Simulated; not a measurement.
# What PBE and PBE-QIDH cost for VO2

VO2 has 3 atoms, and is taken here with a charge of +1 and with spin multiplicity 1. A run at the PBE-QIDH/def2-TZVP level (107 basis functions) took 8.5 s, on 4 threads of an Arm Neoverse V1, building on an earlier run. Every run below took under a minute.

Neighbour distances: V–O 1.67 Å, O–O 1.25 Å. Single points, run with an electronic-structure code. Settings: def2-TZVP (107 functions); no search from other starts; started from an earlier run. Each run used 4 threads of an Arm Neoverse V1.

| Method | Energy (hartree) | HOMO–LUMO gap (eV) | Wall time | Notes |
| --- | --- | --- | --- | --- |
| PBE-D4 | −1093.69307 | – | 5.5 s | also forces |
| r²SCAN-D4 | −1093.94027 | 0.40 | 12 s |  |
| B3LYP-D4 | −1094.04799 | 2.50 | 2.3 s |  |
| PBE0-D4 | −1093.65400 | 3.23 | 3.2 s |  |
| PBE-QIDH | −1093.47403 | – | 8.5 s | 7 frozen orbitals |

No ratio to PBE-D4 is drawn for the higher levels, since the runs differ in settings.

The PBE-QIDH run was launched with `dft run in.yaml --threads 4 --pin off --events-out ev --progress --plain --max-ram 3916MiB`.

Times are wall-clock times, each measured once on a shared host, where other jobs can slow it. The times of the program are those of a development build of December 2026. The results hold for the settings shown, and need not be converged.
